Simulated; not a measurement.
# Timings for BSiH4O: PBE, CCSD(T) and more

BSiH4O (SMILES OB[SiH2+]) has 7 atoms, and is taken here with a charge of +1 and with spin multiplicity 1. A run at the CCSD(T)/def2-TZVPP level (160 basis functions) finished in 14 s, on 2 threads of an Arm Neoverse V2. Every run below took under a minute.

Neighbour distances include: B–Si 2.06 Å, B–O 1.32 Å, Si–H 1.48 Å, O–H 0.97 Å. Single points, run with an electronic-structure code. Settings: def2-TZVPP (160 functions). Each one ran with 2 threads of an Arm Neoverse V2.

| Method | Energy (hartree) | Correlation energy (hartree) | HOMO–LUMO gap (eV) | Wall time | Notes |
| --- | --- | --- | --- | --- | --- |
| PBE-D4 | −391.44835 | – | – | 1.1 s |  |
| r²SCAN-D4 | −391.63643 | – | – | 2.5 s |  |
| B3LYP-D4 | −391.76033 | – | – | 1.6 s |  |
| PBE0-D4 | −391.48331 | – | 4.89 | 1.5 s |  |
| ωB97M-V | −391.66084 | – | – | 4.8 s |  |
| CCSD(T) | −391.07782 | −0.47803 | – | 14 s | 7 frozen orbitals |

At the same numerical settings on the same kind of machine, r²SCAN-D4 took about 2.1 times as long as PBE-D4, ωB97M-V about 4.2 times and CCSD(T) about 12 times.

The CCSD(T) run was launched with `dft run in.yaml --threads 2 --pin off --events-out ev --progress --plain --max-ram 4352MiB`.

Times are wall-clock times, each measured once on a host shared with other jobs, which makes it rough. The times of the program are those of a development build of December 2026. Unless noted, its times include a search for a lower state from other starts. Results belong to these settings; their convergence is not shown here.
